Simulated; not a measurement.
# How long does PBE0 take for As4S4?

As4S4 has 8 atoms, and is taken here as neutral and with spin multiplicity 3, which need not be its ground state. A run at the PBE0-D4/def2-SVP level (200 basis functions) took 26 s, on 4 threads of an Arm Neoverse V2. Every run below took under a minute.

Neighbour distances: As–As 2.49 to 2.52 Å, As–S 2.21 to 2.74 Å. Single points, computed with an electronic-structure code. Settings: def2-SVP (200 functions); unrestricted; no search from other starts. Hardware for each run: 4 threads of an Arm Neoverse V2.

| Method | Energy (hartree) | Wall time | Notes |
| --- | --- | --- | --- |
| PBE-D4 | −10532.84834 | 9.0 s | started from an earlier run |
| PBE0-D4 | −10533.19486 | 26 s |  |
| r²SCANh-D4 | −10534.66862 | 35 s | started from an earlier run |

No ratio to PBE-D4 is drawn for PBE0-D4 or r²SCANh-D4, because of different settings or a start from an earlier run.

The PBE0-D4 run was launched with `dft run in.yaml --threads 4 --pin off --events-out ev --progress --plain --max-ram 6963MiB`.

Times are wall-clock times, each measured once on a shared host, where other jobs can slow it. The program was a development build of December 2026, and later builds may differ in speed. Results belong to these settings; their convergence is not shown here.
